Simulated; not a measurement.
# How long does r²SCAN take for C4H10MgO?

C4H10MgO (SMILES [CH2]C(C)(C)[O][MgH].[H]) has 16 atoms, and is taken here as neutral and with spin multiplicity 3, which need not be its ground state. A run at the r²SCAN-D4/def2-SVP level (138 basis functions) took 8.4 s, on 2 threads of an Arm Neoverse V1.

Neighbour distances include: Mg–O 1.69 Å, C–O 1.40 Å, C–C 1.48 to 1.53 Å, Mg–H 1.54 Å. No bond of normal length joins C4H9MgO and H, which come within 1.42 Å. Single points, computed with an electronic-structure code. Settings: unrestricted. Each run used 2 threads of an Arm Neoverse V1.

| Method | Basis | Energy (hartree) | Wall time | Notes |
| --- | --- | --- | --- | --- |
| r²SCAN-D4 | def2-SVP (138 functions) | −433.19051 | 8.4 s | no search from other starts |
| HF | STO-3G (44 functions) | −426.22751 | 0.36 s |  |

No cost ratio is given, since the runs differ in settings.

The r²SCAN-D4/def2-SVP run was launched with `dft run input.yaml --threads 2 --pin off --max-ram 6090MiB --events-out events.jsonl --progress --plain --runs-dir runs`.

Each time is the wall time of a single run on a shared host, where other jobs can slow it. The times of the program are those of a development build of December 2026. Unless noted, its times include a search for a lower state from other starts. Results belong to these settings; their convergence is not shown here.
